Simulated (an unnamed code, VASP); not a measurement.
# How long does HSE06 take for NiSeS?

The system is a slab of composition NiSeS. A run at the HSE06 level (3 atoms, 6×6×1 k mesh) needed 81 s in the unnamed code, on 4 threads of an Intel Xeon Platinum 8581C (Emerald Rapids).

Cell: 3 atoms, edges of 3.490, 3.490 and 29.919 Å, angles of 90°, 90° and 120°. Single points, computed with the unnamed code. Settings: no spin polarisation.

| Method | Basis | k mesh | Gap (eV) | Largest force (eV/Å) | Wall time | Hardware | Notes |
| --- | --- | --- | --- | --- | --- | --- | --- |
| PBE | PAW, 420 eV | 6×6×1 | none | 0.264 | 3.0 s | 4 threads, Arm Neoverse V1 | also forces, stress and fields on a grid |
| r²SCAN | PAW, 500 eV | 6×6×1 | none | – | 8.7 s | 1 × NVIDIA H100 + 2 threads, AMD EPYC 7R13 (Zen 3) | also bands on a path, fields on a grid and Wannier functions |
| r²SCAN | PAW, 500 eV | 12×12×1 | none | 0.002 | 8.7 s | 4 threads, Intel Xeon Platinum 8581C (Emerald Rapids) | also forces, stress and bands on a path |
| HSE06 | PAW, 420 eV | 6×6×1 | 0.43 | 0.587 | 81 s | 4 threads, Intel Xeon Platinum 8581C (Emerald Rapids) | also forces, stress and bands on a path |
| PBE0 | PAW, 420 eV | 6×6×1 | 0.99 | 0.594 | 80 s | 4 threads, Intel Xeon Platinum 8581C (Emerald Rapids) | also forces, stress, bands on a path and fields on a grid |

No ratio to PBE is drawn for the higher levels, since the runs differ in hardware and settings. HSE06 gives a gap of 0.43 eV where PBE gives none.

The starting cell is the same as above. Relaxation of the atoms and part of the cell, computed with the unnamed code. Settings: plane waves to 420 eV with PAW; a 6×6×1 k mesh; no spin polarisation. HSE06 took 5.4 min on 4 threads of an Intel Xeon Platinum 8581C (Emerald Rapids). Result: gap 0.20 eV.

Another structure of this composition, at the start: 3 atoms, edges of 3.515, 3.515 and 29.919 Å, angles of 90°, 90° and 120°. Relaxations of the atoms and part of the cell, computed with the unnamed code. Settings: a 12×12×1 k mesh; no spin polarisation. Hardware for each run: 4 threads of an Intel Xeon Platinum 8581C (Emerald Rapids).

| Method | Basis | Gap (eV) | Wall time |
| --- | --- | --- | --- |
| PBEsol | PAW, 420 eV | none | 17 s |
| r²SCAN | PAW, 500 eV | none | 32 s |

No cost ratio is given, since the runs differ in settings.

Another structure of this composition: 3 atoms, edges of 3.403, 3.403 and 29.495 Å, angles of 90°, 90° and 120°. Single points with forces, stress and fields on a grid, run with VASP 6.6.1. Settings: no spin polarisation.

| Method | Basis | k mesh | Gap (eV) | Largest force (eV/Å) | Hardware |
| --- | --- | --- | --- | --- | --- |
| PBE | PAW (Ni, S, Se), 520 eV | 12×12×1 | 0.23 | 0.151 | 1 MPI rank, Intel Xeon |
| r²SCAN | PAW (Ni, S, Se), 520 eV | 12×12×1 | 0.36 | 0.037 | 1 MPI rank, Intel Xeon |
| r²SCAN0 | PAW (Ni, S, Se), 580 eV | 6×6×1 | 1.67 | 0.275 | 1 MPI rank, AMD EPYC 7R13 (Zen 3) |

The gap is 0.13 eV wider with r²SCAN than with PBE.

The HSE06 (single point) run was launched with `dft run input.yaml --threads 4 --pin off --max-ram 5529MiB --backend cpu --events-out ev --progress --plain --runs-dir out`.

Times are wall-clock times, each measured once on a host shared with other jobs, which makes it rough. Other jobs may have used the GPU too. The times of the unnamed code are those of a development build of December 2026. Gaps lie between the cell's highest filled and lowest empty level on the k mesh. Results belong to these settings; their convergence is not shown here.
